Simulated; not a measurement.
C2V2: results and run times by method

C2V2 has 4 atoms, and is taken here as neutral and with spin multiplicity 1. A run at the MP2/def2-TZVP level (152 basis functions) needed 14 s, on 4 threads of an Arm Neoverse V1, building on an earlier run. Every run below took under a minute.

Neighbour distances: V–V 3.39 Å, V–C 1.84 Å, C–C 1.44 Å. Single points, run with an electronic-structure code. Settings: no search from other starts. Each run used 4 threads of an Arm Neoverse V1.

Method      Basis                      Energy (hartree)  Correlation energy (hartree)  HOMO–LUMO gap (eV)  Wall time  Notes
PBE-D4      def2-TZVP (152 functions)  −1963.45802       –                             –                   4.6 s      started from an earlier run; also forces
revPBE-D4   def2-TZVP (152 functions)  −1963.79253       –                             0.01                4.5 s      started from an earlier run
r²SCAN-D4   def2-TZVP (152 functions)  −1963.84916       –                             0.37                11 s       started from an earlier run
HF          6-31G (72 functions)       −1960.83486       –                             3.83                2.1 s
HSE06-D4    def2-TZVP (152 functions)  −1963.38830       –                             0.91                8.0 s      started from an earlier run
PBE0-D4     def2-TZVP (152 functions)  −1963.40620       –                             1.61                8.0 s      started from an earlier run
r²SCAN0-D4  def2-TZVP (152 functions)  −1963.72225       –                             1.66                43 s       started from an earlier run
PBE-QIDH    def2-TZVP (152 functions)  −1963.10210       –                             –                   8.5 s      12 frozen orbitals; started from an earlier run
MP2         def2-TZVP (152 functions)  −1962.21019       −1.12224                      –                   14 s       12 frozen orbitals; started from an earlier run

No ratio to PBE-D4/def2-TZVP is drawn for the higher levels, since the runs differ in settings.

The MP2/def2-TZVP run was launched with:
    dft run in.yaml --threads 4 --pin off --events-out ev --progress --plain --max-ram 3916MiB

Each time is the wall time of a single run on a host shared with other jobs, which makes it rough. The times of the program are those of a development build of December 2026. The results hold for the settings shown, and need not be converged.
